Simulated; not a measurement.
How long does CCSD(T) take for C4H10F3HfN?

C4H10F3HfN has 19 atoms, and is taken here as neutral and with spin multiplicity 1. A run at the CCSD(T)/def2-TZVPP level (444 basis functions) needed 33 s, on one NVIDIA H100 GPU and 4 threads of an AMD EPYC 7R13 (Zen 3).

Neighbour distances include: Hf–F 1.91 to 1.92 Å, Hf–N 2.01 Å, Hf–C 3.14 Å, C–N 1.46 Å. Single points, run with an electronic-structure code. Settings: core potential. Hardware for each run: one NVIDIA H100 GPU and 4 threads of an AMD EPYC 7R13 (Zen 3).

Method     Basis                       Energy (hartree)  Correlation energy (hartree)  HOMO–LUMO gap (eV)  Dipole (D)  Wall time  Notes
BLYP-D4    def2-TZVPP (444 functions)  −561.17040        –                             4.65                –           2.5 s
revPBE-D4  def2-TZVPP (444 functions)  −561.20932        –                             4.72                –           2.5 s
B97M-V     def2-TZVPP (444 functions)  −561.18851        –                             5.25                –           3.6 s
r²SCAN-D4  def2-TZVPP (444 functions)  −561.07058        –                             5.21                2.96        3.5 s      also forces
HSE06-D4   def2-TZVPP (444 functions)  −560.71527        –                             6.15                –           2.6 s
PBE0-D4    def2-TZVPP (444 functions)  −560.74247        –                             6.92                –           2.5 s
ωB97X-V    def2-TZVPP (444 functions)  −561.10834        –                             11.06               –           3.6 s
B2PLYP     def2-TZVPP (444 functions)  −560.83837        –                             –                   –           3.1 s      8 frozen orbitals
MP2        def2-QZVPP (837 functions)  −560.27442        −2.17537                      –                   –           5.5 s      8 frozen orbitals
RPA@PBE    def2-TZVPP (444 functions)  −561.04823        −3.09710                      –                   –           5.5 s      8 frozen orbitals
CCSD(T)    def2-TZVPP (444 functions)  −560.18096        −2.10623                      –                   –           33 s       8 frozen orbitals

No ratio to BLYP-D4/def2-TZVPP is drawn for the higher levels, because of different settings or a GPU on a shared host.

The CCSD(T)/def2-TZVPP run was launched with:
    dft run in.yaml --threads 4 --pin off --events-out ev --progress --plain --max-ram 46080MiB --backend cuda --devices 0, --max-vram 37GiB

Each time is the wall time of a single run on a shared host, where other jobs can slow it. Other jobs may have used the GPU too. The times of the program are those of a development build of December 2026. Unless noted, its times include a search for a lower state from other starts. Results belong to these settings; their convergence is not shown here.
